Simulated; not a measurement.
# SiO2 at 3 levels of theory: results, times and hardware

The system is a periodic cell of composition SiO2. A run at the HSE06 level (72 atoms, 1×1×1 shifted k mesh) finished in 21 s, on one NVIDIA GB300 GPU and 8 threads of an Arm Neoverse V2. Every run below took under a minute.

Cell: 72 atoms, space group P1, edges of 9.902, 9.902 and 10.886 Å, angles of 90°, 90° and 120°, 12.84 Å³ per atom. Single points with forces, populations and analysis of states, run with an electronic-structure code. Settings: a 1×1×1 shifted k mesh; no spin polarisation; symmetry off. Each one ran with one NVIDIA GB300 GPU and 8 threads of an Arm Neoverse V2.
- PBEsol (plane waves to 420 eV with PAW; also stress): 3.7 s; gap 4.15 eV, largest force 75.035 eV/Å
- r²SCAN (plane waves to 500 eV with PAW): 5.7 s; gap 4.79 eV, largest force 76.114 eV/Å
- HSE06 (plane waves to 420 eV with PAW): 21 s; gap 5.98 eV, largest force 75.769 eV/Å

No ratio to PBEsol is drawn for r²SCAN or HSE06, since the runs differ in settings. From PBEsol to HSE06 the gap goes from 4.15 to 5.98 eV. The forces show that the atoms are well away from equilibrium.

Each time is the wall time of a single run on a host shared with other jobs, which makes it rough. Other jobs may have used the GPU too. The times of the program are those of a development build of December 2026. Gaps are read on the k mesh, which can miss the band edges. The 1×1×1 mesh is coarse, and a denser one would cost more. The results hold for the settings shown, and need not be converged.
